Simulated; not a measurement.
# The cost of calculations on W18PS35

The system is a supercell of composition W18PS35 with a charge of −1 per cell. A run at the r²SCAN level (54 atoms, 3×3×2 k mesh) took 3.1 min, on 4 threads of an Arm Neoverse V2.

Starting cell: 54 atoms, edges of 9.540, 9.540 and 12.500 Å, angles of 90°, 90° and 120°, 18.24 Å³ per atom. Relaxation of the atoms, computed with an electronic-structure code. Further output: populations, fields on a grid and field gradients. Settings: plane waves to 420 eV with PAW; a 3×3×2 k mesh; no spin polarisation. PBE took 5.9 min on 4 threads of an Arm Neoverse V2. Result: gap 0.86 eV.

Cell: 54 atoms, edges of 9.540, 9.540 and 12.500 Å, angles of 90°, 90° and 120°, 18.24 Å³ per atom. Its atoms' positions may differ from those above. Single point with forces, stress, populations and field gradients, run with an electronic-structure code. Settings: plane waves to 500 eV with PAW; a 3×3×2 k mesh; no spin polarisation. r²SCAN took 3.1 min on 4 threads of an Arm Neoverse V2. Result: gap 0.92 eV, largest force 0.350 eV/Å.

The r²SCAN run was launched with `dft run input.yaml --threads 4 --pin off --max-ram 8192MiB --backend cpu --events-out ev --progress --plain --runs-dir out`.

Times are wall-clock times, each measured once on a shared host, where other jobs can slow it. The program was a development build of December 2026, and later builds may differ in speed. Gaps lie between the cell's highest filled and lowest empty level on the k mesh. Results belong to these settings; their convergence is not shown here.
